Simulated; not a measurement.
# Hf5N5O2: results and run times by method

The system is a crystal of composition Hf5N5O2. A relaxation of cell and atoms at the r²SCAN level (12 atoms, 12×12×4 k mesh) took 20 min, on 2 threads of an Intel Xeon Platinum 8175M (Skylake).

Starting cell: 12 atoms, space group C2/m, edges of 5.431, 5.431 and 9.117 Å, angles of 104.8°, 104.8° and 32.8°, 11.70 Å³ per atom. Relaxations of cell and atoms, run with an electronic-structure code. Settings: a 12×12×4 k mesh; no spin polarisation.

| Method | Basis | Relaxed volume (Å³/atom) | Gap (eV) | Wall time | Hardware | Notes |
| --- | --- | --- | --- | --- | --- | --- |
| PBEsol | PAW, 420 eV | 11.45 | none | 13 min | 2 threads, Arm Neoverse V1 |  |
| r²SCAN | PAW, 500 eV | 11.61 | none | 20 min | 2 threads, Intel Xeon Platinum 8175M (Skylake) | also fields on a grid |

No ratio is drawn from the two times, since the runs differ in hardware and settings.

The r²SCAN run was launched with `dft run input.yaml --threads 2 --pin off --max-ram 5120MiB --backend cpu --events-out ev --progress --plain --runs-dir out`.

Each time is the wall time of a single run on a host shared with other jobs, which makes it rough. The program was a development build of December 2026, and later builds may differ in speed. The results hold for the settings shown, and need not be converged.
